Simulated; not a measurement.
# C2H6MoO3 at 2 levels of theory: results, times and hardware

C2H6MoO3 has 12 atoms, and is taken here as neutral and with spin multiplicity 3, which need not be its ground state. A run at the PBE0/def2-SVPD level (191 basis functions) needed 62 s, on 2 threads of an Arm Neoverse V1. Every run below took under five minutes.

Neighbour distances: Mo–O 1.68 to 1.84 Å, Mo–C 2.10 Å, C–O 1.40 Å, C–H 1.10 Å. Single point, computed with an electronic-structure code. Settings: def2-SVPD (191 functions); unrestricted; core potential. PBE0 took 62 s on 2 threads of an Arm Neoverse V1. Result: energy −373.08894 hartree.

Another geometry was used too. Neighbour distances: Mo–O 1.69 to 1.85 Å, Mo–C 2.10 Å, C–O 1.41 Å, C–H 1.10 Å. Single point, computed with an electronic-structure code. Settings: def2-SVP (131 functions); unrestricted; no search from other starts; core potential. r²SCAN-D4 took 13 s on 2 threads of an Arm Neoverse V1. Result: energy −373.32106 hartree.

The PBE0/def2-SVPD run was launched with `dft run input.yaml --threads 2 --pin off --max-ram 6090MiB --events-out events.jsonl --progress --plain --runs-dir runs`.

Each time is the wall time of a single run on a shared host, where other jobs can slow it. The times of the program are those of a development build of December 2026. Unless noted, its times include a search for a lower state from other starts. Results belong to these settings; their convergence is not shown here.
